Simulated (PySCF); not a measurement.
# How long does PBE0 take for C5H13B?

C5H13B (SMILES CCBC(C)C) has 19 atoms, and is taken here as neutral and with spin multiplicity 1. An NMR calculation at the PBE0/pcSseg-1 level (167 basis functions) finished in 38 s in PySCF, on 1 thread of an Arm Neoverse N1. Every run below took under a minute.

Neighbour distances: C–C 1.53 to 1.54 Å, B–C 1.57 to 1.59 Å, C–H 1.09 to 1.10 Å, B–H 1.17 Å. NMR calculation with field gradients, run with PySCF 2.14.0 (with in-house routines). Settings: pcSseg-1 (167 functions); density fitting. PBE0 took 38 s on 1 thread of an Arm Neoverse N1. Result: mean C shielding 165.2 ppm, mean H shielding 30.01 ppm, HOMO–LUMO gap 7.18 eV.

Neighbour distances: C–C 1.53 to 1.54 Å, B–C 1.57 to 1.59 Å, C–H 1.09 to 1.10 Å, B–H 1.17 Å. NMR calculation, run with PySCF 2.14.0 (with in-house routines). Settings: pcSseg-1 (167 functions); density fitting; continuum solvent, dimethylsulfoxide. KT2 took 16 s on 1 thread of an AMD EPYC 7B13 (Zen 3). Result: mean C shielding 163.0 ppm, mean H shielding 29.92 ppm, HOMO–LUMO gap 4.81 eV.

Each time is the wall time of a single run on a shared host, where other jobs can slow it. Results belong to these settings; their convergence is not shown here.
